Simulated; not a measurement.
# The cost of calculations on C2H8GeO

C2H8GeO (SMILES [CH3][GeH]([CH3])[OH]) has 12 atoms, and is taken here as neutral and with spin multiplicity 1. A run at the CCSD(T)/def2-SVP level (114 basis functions) took 21 s, on 2 threads of an AMD EPYC 7R43 (Zen 3). Every run below took under a minute.

Neighbour distances include: Ge–O 1.80 Å, Ge–C 1.95 to 1.96 Å, Ge–H 1.55 Å, O–H 0.97 Å. Single points, computed with an electronic-structure code. Hardware for each run: 2 threads of an AMD EPYC 7R43 (Zen 3).
- PBE0 (def2-TZVPD, 240 functions; also forces): 15 s; energy −2232.91178 hartree, HOMO–LUMO gap 8.08 eV, dipole 1.53 D
- MP2 (def2-TZVPP, 253 functions; 12 frozen orbitals): 9.9 s; energy −2231.59441 hartree, correlation energy −0.86673 hartree
- CCSD(T) (def2-SVP, 114 functions; 12 frozen orbitals): 21 s; energy −2231.04992 hartree, correlation energy −0.77516 hartree

No ratio to PBE0/def2-TZVPD is drawn for MP2/def2-TZVPP or CCSD(T)/def2-SVP, since the runs differ in settings.

Another geometry was used too. Neighbour distances include: Ge–O 1.76 Å, Ge–C 1.97 to 1.98 Å, Ge–H 1.53 Å, O–H 0.95 Å. Single point, computed with an electronic-structure code. Settings: def2-SVP (114 functions); no search from other starts. r²SCAN-D4 took 3.3 s on 2 threads of an AMD EPYC 7R43 (Zen 3). Result: energy −2232.80841 hartree.

The CCSD(T)/def2-SVP run was launched with `dft run input.yaml --threads 2 --pin off --max-ram 4350MiB --events-out events.jsonl --progress --plain --runs-dir runs`.

Each time is the wall time of a single run on a host shared with other jobs, which makes it rough. The times of the program are those of a development build of December 2026. Unless noted, its times include a search for a lower state from other starts. The results hold for the settings shown, and need not be converged.
